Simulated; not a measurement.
# The cost of calculations on C2H5Al2

C2H5Al2 (SMILES C=[C][Al+][AlH3-]) has 9 atoms, and is taken here as neutral and with spin multiplicity 2. A run at the r²SCAN-D4/def2-SVP level (89 basis functions) finished in 3.3 s, on 2 threads of an Arm Neoverse V2. Every run below took under ten seconds.

Neighbour distances include: Al–Al 2.55 Å, Al–C 1.93 Å, C–C 1.31 Å, Al–H 1.59 to 1.60 Å. Single points, run with an electronic-structure code. Settings: unrestricted. Each one ran with 2 threads of an Arm Neoverse V2.

| Method | Basis | Energy (hartree) | Wall time | Notes |
| --- | --- | --- | --- | --- |
| r²SCAN-D4 | def2-SVP (89 functions) | −563.62266 | 3.3 s | no search from other starts |
| HF | STO-3G (33 functions) | −555.60340 | 0.16 s |  |

No ratio is drawn from the two times, since the runs differ in settings. ⟨S²⟩ of the unrestricted determinant reaches 1.13, against 0.75 for a pure spin state.

The r²SCAN-D4/def2-SVP run was launched with `dft run input.yaml --threads 2 --pin off --max-ram 4350MiB --events-out events.jsonl --progress --plain --runs-dir runs`.

Each time is the wall time of a single run on a shared host, where other jobs can slow it. The program was a development build of December 2026, and later builds may differ in speed. Unless noted, its times include a search for a lower state from other starts. Results belong to these settings; their convergence is not shown here.
